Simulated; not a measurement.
# CH7AlBeSi at 2 levels of theory: results, times and hardware

CH7AlBeSi has 11 atoms, and is taken here as neutral and with spin multiplicity 1. A run at the r²SCAN-D4/def2-SVP level (94 basis functions) finished in 1.7 s, on 2 threads of an Arm Neoverse V1. Every run below took under ten seconds.

Neighbour distances include: Al–Si 2.65 Å, Si–C 1.81 Å, Al–C 2.15 Å, Be–Si 2.44 Å. Single points, run with an electronic-structure code. Hardware for each run: 2 threads of an Arm Neoverse V1.
- r²SCAN-D4 (def2-SVP, 94 functions; no search from other starts): 1.7 s; energy −588.54814 hartree
- HF (STO-3G, 35 functions): 0.16 s; energy −580.40061 hartree

No ratio is drawn from the two times, since the runs differ in settings.

The r²SCAN-D4/def2-SVP run was launched with `dft run input.yaml --threads 2 --pin off --max-ram 4350MiB --events-out events.jsonl --progress --plain --runs-dir runs`.

Each time is the wall time of a single run on a shared host, where other jobs can slow it. The times of the program are those of a development build of December 2026. Unless noted, its times include a search for a lower state from other starts. Results belong to these settings; their convergence is not shown here.
